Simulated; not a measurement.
SrPd3Si2 at 3 levels of theory: results, times and hardware

The system is a crystal of composition SrPd3Si2. A relaxation of cell and atoms at the r²SCAN level (12 atoms, 8×8×8 k mesh) finished in 6.1 min, on 4 threads of an Arm Neoverse V2.

Starting cell: 12 atoms, space group Imma, edges of 6.903 Å, angles of 117.2°, 84.2° and 130.1°, 17.88 Å³ per atom. Relaxations of cell and atoms, run with an electronic-structure code. Settings: an 8×8×8 k mesh; no spin polarisation. Each one ran with 4 threads of an Arm Neoverse V2.

Method      Basis        Relaxed volume (Å³/atom)  Gap (eV)  Wall time
PBE-D3(BJ)  PAW, 420 eV  17.17                     none      3.1 min
PBEsol      PAW, 420 eV  17.15                     none      3.0 min
r²SCAN      PAW, 500 eV  17.50                     none      6.1 min

No ratio to PBE-D3(BJ) is drawn for r²SCAN, since the runs differ in settings.

The r²SCAN run was launched with:
    dft run input.yaml --threads 4 --pin off --max-ram 10240MiB --backend cpu --events-out ev --progress --plain --runs-dir out

Times are wall-clock times, each measured once on a shared host, where other jobs can slow it. The program was a development build of December 2026, and later builds may differ in speed. The results hold for the settings shown, and need not be converged.
